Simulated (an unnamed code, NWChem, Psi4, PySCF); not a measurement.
The cost of calculations on C3H3NO

C3H3NO (SMILES c1cocn1) has 8 atoms, and is taken here as neutral and with spin multiplicity 1. A run at the CCSD(T)/def2-SVP level (85 basis functions) finished in 24 s in the unnamed code, on 1 thread of an Arm Neoverse V1.

Neighbour distances: C–O 1.34 to 1.36 Å, C–N 1.29 to 1.38 Å, C–C 1.35 Å, C–H 1.08 Å. Single points, computed with the unnamed code. Settings: def2-SVP (85 functions). Each one ran with 1 thread of an Arm Neoverse V1.

Method    Energy (hartree)  Correlation energy (hartree)  HOMO–LUMO gap (eV)  Wall time  Notes
PBE       −245.60965        –                             5.27                6.0 s
revPBE    −245.82726        –                             5.28                6.0 s
r²SCAN    −245.75397        –                             5.62                11 s
HF        −244.44488        –                             13.63               2.6 s
B3LYP     −245.88930        –                             6.93                6.9 s
HSE06     −245.60309        –                             6.61                7.2 s
PBE0      −245.61512        –                             7.40                7.2 s
PBE-QIDH  −245.50803        –                             –                   9.6 s      5 frozen orbitals
MP2       −245.17351        −0.72862                      –                   3.3 s      5 frozen orbitals
RPA@PBE   −245.51318        −1.10742                      –                   11 s       5 frozen orbitals
CCSD(T)   −245.22509        −0.78021                      –                   24 s       5 frozen orbitals

On like hardware and at like settings, PBE-QIDH took about 1.6 times as long as PBE, MP2 about 0.55 times and RPA@PBE about 1.8 times. A ratio under one can come from fewer iterations or a quieter host. No ratio to PBE is drawn for CCSD(T), since the runs differ in settings. MP2 gives 93 % of the correlation energy of CCSD(T).

The geometry is the same as above. Single points, run with Psi4 1.11. Settings: def2-SVP (85 functions).

Method  Energy (hartree)  Correlation energy (hartree)  HOMO–LUMO gap (eV)  Dipole (D)  Hardware                                               Notes
PBE     −245.60965        –                             5.27                1.52        1 thread, Intel Xeon 6975P-C (Granite Rapids)          also forces
r²SCAN  −245.75397        –                             5.62                1.55        1 thread, Intel Xeon 6975P-C (Granite Rapids)
HF      −244.44488        –                             13.63               1.52        1 thread, Intel Xeon Platinum 8488C (Sapphire Rapids)  also forces
HSE06   −245.63552        –                             6.60                1.54        1 thread, Intel Xeon at 2.7 GHz
B2PLYP  −245.64674        –                             –                   –           1 thread, Intel Xeon 6975P-C (Granite Rapids)          5 frozen orbitals; density fitting for correlation
MP2     −245.17351        −0.72862                      –                   –           1 thread, Intel Xeon Platinum 8488C (Sapphire Rapids)  5 frozen orbitals
MP3     −245.18721        −0.74233                      –                   –           1 thread, Intel Xeon 6975P-C (Granite Rapids)          5 frozen orbitals
CCSD    −245.19555        −0.75067                      –                   –           1 thread, Intel Xeon Platinum 8488C (Sapphire Rapids)  5 frozen orbitals

MP2 gives 97 % of the correlation energy of CCSD.

The geometry is the same as above. Single points, computed with PySCF 2.14.0.

Method   Basis                    Energy (hartree)  Correlation energy (hartree)  HOMO–LUMO gap (eV)  Dipole (D)  Hardware                                                Notes
PBE      def2-SVP (85 functions)  −245.60965        –                             5.27                1.52        1 thread, Arm Neoverse V2
r²SCAN   def2-SVP (85 functions)  −245.75396        –                             5.62                1.55        1 thread, Arm Neoverse V2
HF       def2-SVP (85 functions)  −244.44488        –                             13.63               1.52        1 thread, Intel Xeon at 2.5 GHz (Skylake/Cascade Lake)  also forces
PBE0     def2-SVP (85 functions)  −245.61512        –                             7.40                1.55        1 thread, Arm Neoverse V2
B2PLYP   def2-SVP (85 functions)  −245.64678        –                             –                   –           1 thread, Arm Neoverse V2                               5 frozen orbitals
MP2      6-31G* (76 functions)    −245.33856        −0.70781                      –                   –           1 thread, Arm Neoverse V2                               5 frozen orbitals
CCSD(T)  def2-SVP (85 functions)  −245.22509        −0.78021                      –                   –           1 thread, Arm Neoverse V2                               5 frozen orbitals

The geometry is the same as above. Single points, computed with NWChem 7.3.0. Settings: def2-SVP (85 functions).

Method   Energy (hartree)  Correlation energy (hartree)  HOMO–LUMO gap (eV)  Dipole (D)  Hardware                                               Notes
PBE      −245.60965        –                             5.27                1.52        1 thread, Intel Xeon 6975P-C (Granite Rapids)          also forces
r²SCAN   −245.75397        –                             5.62                1.55        1 thread, Intel Xeon 6975P-C (Granite Rapids)          also forces
HF       −244.44488        –                             13.63               1.52        1 thread, Intel Xeon 6975P-C (Granite Rapids)          also forces
PBE0     −245.61512        –                             7.40                1.55        1 thread, Intel Xeon 6975P-C (Granite Rapids)          also forces
B2PLYP   −245.64678        –                             –                   –           1 thread, Intel Xeon Platinum 8488C (Sapphire Rapids)  5 frozen orbitals
MP2      −245.17351        −0.72862                      –                   –           1 thread, Intel Xeon Platinum 8488C (Sapphire Rapids)  5 frozen orbitals; also forces
MP3      −245.18721        −0.74233                      –                   –           1 thread, Intel Xeon Platinum 8488C (Sapphire Rapids)  5 frozen orbitals
CCSD(T)  −245.22509        −0.78021                      –                   –           1 thread, Intel Xeon 6975P-C (Granite Rapids)          5 frozen orbitals

MP2 gives 93 % of the correlation energy of CCSD(T).

The CCSD(T)/def2-SVP (unnamed code) run was launched with:
    dft run input.yaml --threads 1 --pin off --max-ram 3480MiB --events-out events.jsonl --progress --plain --runs-dir runs

Each time is the wall time of a single run on a host shared with other jobs, which makes it rough. The unnamed code was a development build of December 2026, and later builds may differ in speed. Unless noted, its times include a search for a lower state from other starts. The results hold for the settings shown, and need not be converged.
